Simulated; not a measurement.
# CHClSi2 at 2 levels of theory: results, times and hardware

CHClSi2 (SMILES ClC1[Si]#[Si]1) has 5 atoms, and is taken here as neutral and with spin multiplicity 1. A run at the r²SCAN-D4/def2-SVP level (73 basis functions) finished in 2.9 s, on 1 thread of an Arm Neoverse V1. Every run below took under ten seconds.

Neighbour distances: Si–Si 2.32 Å, C–Cl 1.80 Å, Si–C 1.96 to 1.97 Å, C–H 1.09 Å. Single points, run with an electronic-structure code. Hardware for each run: 1 thread of an Arm Neoverse V1.
- r²SCAN-D4 (def2-SVP, 73 functions; no search from other starts): 2.9 s; energy −1077.27299 hartree
- HF (STO-3G, 33 functions): 0.20 s; energy −1063.61299 hartree

No ratio is drawn from the two times, since the runs differ in settings.

The r²SCAN-D4/def2-SVP run was launched with `dft run input.yaml --threads 1 --pin off --max-ram 2610MiB --events-out events.jsonl --progress --plain --runs-dir runs`.

Times are wall-clock times, each measured once on a host shared with other jobs, which makes it rough. The program was a development build of December 2026, and later builds may differ in speed. Unless noted, its times include a search for a lower state from other starts. The results hold for the settings shown, and need not be converged.
